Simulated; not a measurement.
# What r²SCAN and CCSD(T) cost for C6H3FN2

C6H3FN2 (SMILES C#Cc1cnc(F)cn1) has 12 atoms, and is taken here as neutral and with spin multiplicity 1. A run at the CCSD(T)/def2-SVP level (141 basis functions) needed 18 s, on 2 threads of an Intel Xeon 6975P-C (Granite Rapids).

Neighbour distances: C–F 1.32 Å, C–N 1.31 to 1.34 Å, C–C 1.21 to 1.43 Å, C–H 1.07 to 1.09 Å. Single points, run with an electronic-structure code. Hardware for each run: 2 threads of an Intel Xeon 6975P-C (Granite Rapids).

| Method | Basis | Energy (hartree) | Correlation energy (hartree) | Wall time | Notes |
| --- | --- | --- | --- | --- | --- |
| MP2 | def2-TZVPP (321 functions) | −438.92000 | −1.54450 | 12 s | 9 frozen orbitals |
| CCSD(T) | def2-SVP (141 functions) | −438.20298 | −1.33335 | 18 s | 9 frozen orbitals |

No ratio is drawn from the two times, since the runs differ in settings.

Another geometry was used too. Neighbour distances: C–F 1.33 Å, C–N 1.32 to 1.34 Å, C–C 1.20 to 1.42 Å, C–H 1.05 to 1.08 Å. Single point, run with an electronic-structure code. Settings: def2-SVP (141 functions); no search from other starts. r²SCAN-D4 took 1.6 s on 2 threads of an Intel Xeon 6975P-C (Granite Rapids). Result: energy −439.14132 hartree, HOMO–LUMO gap 3.94 eV.

The CCSD(T)/def2-SVP run was launched with `dft run input.yaml --threads 2 --pin off --max-ram 5220MiB --events-out events.jsonl --progress --plain --runs-dir runs`.

Each time is the wall time of a single run on a host shared with other jobs, which makes it rough. The program was a development build of December 2026, and later builds may differ in speed. Unless noted, its times include a search for a lower state from other starts. Results belong to these settings; their convergence is not shown here.
